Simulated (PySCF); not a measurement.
The cost of calculations on CH9AsGaN

CH9AsGaN (SMILES C[NH][GaH2-][AsH3+]) has 13 atoms, and is taken here as neutral and with spin multiplicity 1. An NMR calculation at the B3LYP/pcSseg-1 level (161 basis functions) took 20 s in PySCF, on 1 thread of an Arm Neoverse V1. Every run below took under a minute.

Neighbour distances include: Ga–As 2.85 Å, Ga–N 1.84 Å, C–N 1.44 Å, As–H 1.52 to 1.53 Å. NMR calculations, run with PySCF 2.14.0 (with in-house routines). Settings: pcSseg-1 (161 functions); density fitting. Each run used 1 thread of an Arm Neoverse V1.

Method     Mean C shielding (ppm)  Mean H shielding (ppm)  HOMO–LUMO gap (eV)  Wall time
B97-D      140.7                   28.18                   4.11                27 s
PBE        141.6                   27.94                   4.04                27 s
B3LYP      141.6                   28.27                   5.61                20 s
BHandHLYP  148.5                   28.49                   8.07                19 s
PBE0       147.7                   28.16                   6.05                20 s

With matching settings and hardware, PBE0 took about 0.74 times as long as PBE. A ratio under one can come from fewer iterations or a quieter host.

Times are wall-clock times, each measured once on a shared host, where other jobs can slow it. The results hold for the settings shown, and need not be converged.
